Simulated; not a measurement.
Cd2Cl2: results and run times by method

Cd2Cl2 has 4 atoms, and is taken here with a charge of +1 and with spin multiplicity 2. A run at the CCSD(T)/def2-SVP level (98 basis functions) took 43 s, on 4 threads of an Arm Neoverse V2, building on an earlier run.

Neighbour distances: Cd–Cl 2.26 to 2.62 Å. Single points, computed with an electronic-structure code. Settings: unrestricted; no search from other starts; core potential; started from an earlier run. Each one ran with 4 threads of an Arm Neoverse V2.

Method     Basis                      Energy (hartree)  Correlation energy (hartree)  Wall time  Notes
LDA        def2-TZVP (154 functions)  −1252.21323       –                             1.4 s
revPBE-D4  def2-TZVP (154 functions)  −1255.72836       –                             2.8 s
B97M-V     def2-TZVP (154 functions)  −1255.53538       –                             11 s
r²SCAN-D4  def2-TZVP (154 functions)  −1255.83754       –                             7.5 s
B3LYP-D4   def2-TZVP (154 functions)  −1255.93260       –                             4.2 s
PBE0-D4    def2-TZVP (154 functions)  −1255.47375       –                             4.4 s
ωB97M-V    def2-TZVP (154 functions)  −1255.61324       –                             12 s
MP2        def2-TZVP (154 functions)  −1253.96257       −1.32309                      2.8 s      10 frozen orbitals
RPA@PBE    def2-TZVP (154 functions)  −1254.42378       −1.85712                      5.5 s      10 frozen orbitals
CCSD(T)    def2-SVP (98 functions)    −1253.22511       −0.96983                      43 s       10 frozen orbitals

No ratio to LDA/def2-TZVP is drawn for the higher levels, because of different settings or a start from an earlier run.

The CCSD(T)/def2-SVP run was launched with:
    dft run in.yaml --threads 4 --pin off --events-out ev --progress --plain --max-ram 3916MiB

Times are wall-clock times, each measured once on a shared host, where other jobs can slow it. The program was a development build of December 2026, and later builds may differ in speed. The results hold for the settings shown, and need not be converged.
